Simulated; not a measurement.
# The cost of calculations on CH5NO2Si

CH5NO2Si has 10 atoms, and is taken here as neutral and with spin multiplicity 1. A run at the CCSD(T)/def2-TZVPP level (236 basis functions) finished in 1.9 min, on 4 threads of an Arm Neoverse V1. Every run below took under five minutes.

Neighbour distances include: Si–O 1.66 to 1.67 Å, Si–C 2.17 Å, C–O 1.43 to 1.46 Å, C–N 1.40 Å. Single points, run with an electronic-structure code. Each one ran with 4 threads of an Arm Neoverse V1.

| Method | Basis | Energy (hartree) | Correlation energy (hartree) | HOMO–LUMO gap (eV) | Dipole (D) | Wall time | Notes |
| --- | --- | --- | --- | --- | --- | --- | --- |
| PBE-D4 | def2-TZVPP (236 functions) | −535.55658 | – | 5.13 | 1.08 | 2.2 s | also forces |
| r²SCAN-D4 | def2-TZVPP (236 functions) | −535.82590 | – | 5.84 | 1.09 | 4.4 s | also forces |
| B3LYP-D4 | def2-TZVPP (236 functions) | −536.00855 | – | 7.03 | 1.09 | 3.8 s | also forces |
| PBE0-D4 | def2-TZVPP (236 functions) | −535.58987 | – | 7.52 | – | 2.5 s |  |
| ωB97X-V | def2-TZVPP (236 functions) | −535.85283 | – | 12.06 | – | 6.5 s |  |
| B2PLYP | def2-TZVPP (236 functions) | −535.68320 | – | – | – | 4.6 s | 9 frozen orbitals |
| MP2 | def2-QZVPP (448 functions) | −535.11693 | −1.03315 | – | – | 18 s | 9 frozen orbitals |
| CCSD(T) | def2-TZVPP (236 functions) | −535.08635 | −1.02371 | – | – | 1.9 min | 9 frozen orbitals |

On like hardware and at like settings, r²SCAN-D4/def2-TZVPP took about 2.0 times as long as PBE-D4/def2-TZVPP, and B3LYP-D4/def2-TZVPP about 1.7 times. No ratio to PBE-D4/def2-TZVPP is drawn for the other higher levels, since the runs differ in settings.

The CCSD(T)/def2-TZVPP run was launched with `dft run in.yaml --threads 4 --pin off --events-out ev --progress --plain --max-ram 10444MiB`.

Each time is the wall time of a single run on a shared host, where other jobs can slow it. The program was a development build of December 2026, and later builds may differ in speed. Unless noted, its times include a search for a lower state from other starts. Results belong to these settings; their convergence is not shown here.
